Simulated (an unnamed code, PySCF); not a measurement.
# C4H4Se at 15 levels of theory: results, times and hardware

C4H4Se (SMILES c1cc[se]c1) has 9 atoms, and is taken here as neutral and with spin multiplicity 1. A run at the CCSD(T)/def2-TZVPP level (228 basis functions) needed 2.6 min in the unnamed code, on 4 threads of an Arm Neoverse V1. Every run below took under five minutes.

Neighbour distances: C–Se 1.85 Å, C–C 1.36 to 1.42 Å, C–H 1.08 Å. Single points, run with the unnamed code. Each one ran with 4 threads of an Arm Neoverse V1.

| Method | Basis | Energy (hartree) | Correlation energy (hartree) | HOMO–LUMO gap (eV) | Dipole (D) | Wall time | Notes |
| --- | --- | --- | --- | --- | --- | --- | --- |
| LDA | def2-TZVPP (228 functions) | −2551.57325 | – | 4.42 | – | 1.2 s |  |
| revPBE-D4 | def2-TZVPP (228 functions) | −2556.21145 | – | 4.44 | – | 2.0 s |  |
| B97M-V | def2-TZVPP (228 functions) | −2555.99205 | – | 4.76 | – | 9.0 s |  |
| r²SCAN-D4 | def2-TZVPP (228 functions) | −2556.32133 | – | 4.75 | 0.40 | 5.5 s | also forces |
| HSE06-D4 | def2-TZVPP (228 functions) | −2555.95098 | – | 5.54 | – | 3.5 s |  |
| LC-ωPBE | def2-TZVPP (228 functions) | −2555.97169 | – | 10.90 | – | 2.8 s |  |
| PBE0-D4 | def2-TZVPP (228 functions) | −2555.95713 | – | 6.32 | – | 3.1 s |  |
| B2PLYP | def2-TZVPP (228 functions) | −2555.90495 | – | – | – | 6.5 s | 13 frozen orbitals |
| MP2 | def2-QZVPP (437 functions) | −2554.97885 | −1.25462 | – | – | 26 s | 13 frozen orbitals |
| RPA@PBE | def2-TZVPP (228 functions) | −2555.03101 | −1.41416 | – | – | 6.0 s | 13 frozen orbitals |
| CCSD(T) | def2-TZVPP (228 functions) | −2554.64380 | −0.97347 | – | – | 2.6 min | 13 frozen orbitals |

At the same numerical settings on the same kind of machine, B2PLYP/def2-TZVPP took about 5.2 times as long as LDA/def2-TZVPP, RPA@PBE/def2-TZVPP about 4.8 times and CCSD(T)/def2-TZVPP about 120 times. No ratio to LDA/def2-TZVPP is drawn for r²SCAN-D4/def2-TZVPP or MP2/def2-QZVPP, since the runs differ in settings.

Neighbour distances: C–Se 1.85 Å, C–C 1.36 to 1.42 Å, C–H 1.08 Å. Single points, run with PySCF 2.14.0.

| Method | Basis | Energy (hartree) | Correlation energy (hartree) | HOMO–LUMO gap (eV) | Dipole (D) | Notes |
| --- | --- | --- | --- | --- | --- | --- |
| PBE | def2-SVP (108 functions) | −2555.39597 | – | 4.50 | 0.17 |  |
| r²SCAN | def2-SVP (108 functions) | −2555.85773 | – | 4.81 | 0.29 |  |
| HF | def2-SVP (108 functions) | −2553.19993 | – | 12.09 | 0.59 | also forces |
| B3LYP | def2-SVP (108 functions) | −2555.98845 | – | 6.00 | 0.21 |  |
| B2PLYP | 6-31G** (108 functions) | −2555.50623 | – | – | – | 13 frozen orbitals |
| MP2 | 3-21G (66 functions) | −2541.80853 | −0.40868 | – | – | 13 frozen orbitals; also forces |
| CCSD(T) | def2-SVP (108 functions) | −2554.01749 | −0.81756 | – | – | 13 frozen orbitals |

Neighbour distances at the start: C–Se 1.87 Å, C–C 1.38 to 1.43 Å, C–H 1.10 Å. Geometry optimisations, computed with the unnamed code.

| Method | Basis | Energy (hartree) | Dipole (D) | Wall time | Hardware |
| --- | --- | --- | --- | --- | --- |
| r²SCAN-D4 | def2-SVP (108 functions) | −2555.86066 | 0.28 | 23 s | 1 thread, Intel Xeon Platinum 8488C (Sapphire Rapids) |
| PBE0-D4 | def2-TZVP (196 functions) | −2555.95556 | 0.41 | 21 s | 4 threads, Arm Neoverse V1 |

No ratio is drawn from the two times, since the runs differ in hardware and settings.

The CCSD(T)/def2-TZVPP run was launched with `dft run in.yaml --threads 4 --pin off --events-out ev --progress --plain --max-ram 10444MiB`.

Times are wall-clock times, each measured once on a host shared with other jobs, which makes it rough. The unnamed code was a development build of December 2026, and later builds may differ in speed. Unless noted, its times include a search for a lower state from other starts. The results hold for the settings shown, and need not be converged.
